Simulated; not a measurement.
What PBE and CCSD(T) cost for MoSiH4OF6

MoSiH4OF6 has 13 atoms, and is taken here as neutral and with spin multiplicity 1. A run at the CCSD(T)/def2-SVP level (154 basis functions) took 24 s, on 8 threads of an Intel Xeon 6975P-C (Granite Rapids).

Neighbour distances include: Mo–F 1.82 to 2.17 Å, Mo–O 2.01 Å, Si–O 1.71 Å, Mo–H 2.25 Å. The geometry comes from a search for a transition state. Single points, computed with an electronic-structure code. Settings: core potential. Each run used 8 threads of an Intel Xeon 6975P-C (Granite Rapids).

Method     Basis                     Energy (hartree)  Dipole (D)  Wall time  Notes
LDA        def2-TZVPP                −1029.38255       3.54        2.0 s      also forces
PBE-D4     def2-TZVPP                −1034.22456       3.35        2.6 s      also forces
B97M-V     def2-TZVPP                −1034.65492       3.30        6.7 s      also forces
r²SCAN-D4  def2-TZVPP                −1034.71720       3.43        3.4 s      also forces
B3LYP-D4   def2-TZVPP                −1035.00629       3.55        4.9 s      also forces
PBE0-D4    def2-TZVPP                −1034.15348       3.54        4.9 s      also forces
ωB97M-V    def2-TZVPP                −1034.64249       3.39        9.9 s      also forces
B2PLYP     def2-TZVPP                −1034.35821       –           8.8 s
MP2        def2-TZVPP                −1033.17345       –           5.3 s
CCSD(T)    def2-SVP (154 functions)  −1031.60333       –           24 s

With matching settings and hardware, r²SCAN-D4/def2-TZVPP took about 1.3 times as long as PBE-D4/def2-TZVPP, and ωB97M-V/def2-TZVPP about 3.9 times. No ratio to PBE-D4/def2-TZVPP is drawn for B2PLYP/def2-TZVPP, MP2/def2-TZVPP or CCSD(T)/def2-SVP, since the runs differ in settings.

The CCSD(T)/def2-SVP run was launched with:
    dft run input.yaml --threads 8 --pin off --max-ram 18432MiB --backend cpu --events-out ev --progress --plain --runs-dir out

Times are wall-clock times, each measured once on a host shared with other jobs, which makes it rough. The times of the program are those of a development build of December 2026. Unless noted, its times include a search for a lower state from other starts. The results hold for the settings shown, and need not be converged.
